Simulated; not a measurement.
# Timings for C5H15AlS: PBE, CCSD(T) and more

C5H15AlS has 22 atoms, and is taken here as neutral and with spin multiplicity 1. A run at the CCSD(T)/def2-SVP level (181 basis functions) finished in 4.9 s, on one NVIDIA H100 GPU and 2 threads of an AMD EPYC 7R13 (Zen 3), building on an earlier run. Every run below took under ten seconds.

Neighbour distances: Al–S 2.53 Å, C–S 1.82 Å, Al–C 1.99 to 2.00 Å, C–H 1.11 Å. Single points, run with an electronic-structure code. Settings: no search from other starts. Hardware for each run: one NVIDIA H100 GPU and 2 threads of an AMD EPYC 7R13 (Zen 3).

| Method | Basis | Energy (hartree) | Correlation energy (hartree) | HOMO–LUMO gap (eV) | Wall time | Notes |
| --- | --- | --- | --- | --- | --- | --- |
| PBE-D4 | def2-TZVP (319 functions) | −839.72146 | – | 4.75 | 1.9 s | started from an earlier run |
| r²SCAN-D4 | def2-TZVP (319 functions) | −840.13127 | – | 5.27 | 3.4 s | started from an earlier run |
| HF | def2-TZVP (319 functions) | −837.63292 | – | 13.14 | 2.0 s | started from an earlier run |
| B3LYP-D4 | 6-31G (101 functions) | −840.16366 | – | 7.12 | 2.7 s |  |
| PBE0-D4 | def2-TZVP (319 functions) | −839.81719 | – | 6.98 | 2.0 s | started from an earlier run |
| r²SCAN0-D4 | def2-TZVP (319 functions) | −840.10736 | – | 7.33 | 2.9 s | started from an earlier run |
| MP2 | def2-TZVP (319 functions) | −838.76744 | −1.13451 | – | 3.7 s | 15 frozen orbitals; started from an earlier run |
| RPA@PBE | def2-TZVP (319 functions) | −839.51219 | −1.95367 | – | 5.5 s | 15 frozen orbitals; started from an earlier run |
| CCSD(T) | def2-SVP (181 functions) | −838.27849 | −1.08187 | – | 4.9 s | 15 frozen orbitals; started from an earlier run |

No ratio to PBE-D4/def2-TZVP is drawn for the higher levels, because of different settings or a start from an earlier run.

The CCSD(T)/def2-SVP run was launched with `dft run in.yaml --threads 2 --pin off --events-out ev --progress --plain --max-ram 22528MiB --backend cuda --devices 0, --max-vram 18GiB`.

Each time is the wall time of a single run on a shared host, where other jobs can slow it. Other jobs may have used the GPU too. The times of the program are those of a development build of December 2026. The results hold for the settings shown, and need not be converged.
